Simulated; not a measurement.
How long does r²SCAN take for CH5BCl2Si?

CH5BCl2Si (SMILES C[SiH](Cl)BCl) has 10 atoms, and is taken here as neutral and with spin multiplicity 1. A run at the r²SCAN-D4/def2-SVP level (107 basis functions) finished in 0.98 s, on 2 threads of an Intel Xeon 6975P-C (Granite Rapids). Every run below took under ten seconds.

Neighbour distances include: Si–Cl 2.04 Å, B–Cl 1.69 Å, Si–C 1.91 Å, B–Si 1.98 Å. Single points, computed with an electronic-structure code. Each one ran with 2 threads of an Intel Xeon 6975P-C (Granite Rapids).

Method     Basis                     Energy (hartree)  HOMO–LUMO gap (eV)  Wall time  Notes
r²SCAN-D4  def2-SVP (107 functions)  −1275.37762       3.81                0.98 s     no search from other starts
HF         STO-3G (42 functions)     −1259.56015       –                   0.14 s

No cost ratio is given, since the runs differ in settings.

The r²SCAN-D4/def2-SVP run was launched with:
    dft run input.yaml --threads 2 --pin off --max-ram 4350MiB --events-out events.jsonl --progress --plain --runs-dir runs

Times are wall-clock times, each measured once on a host shared with other jobs, which makes it rough. The program was a development build of December 2026, and later builds may differ in speed. Unless noted, its times include a search for a lower state from other starts. The results hold for the settings shown, and need not be converged.
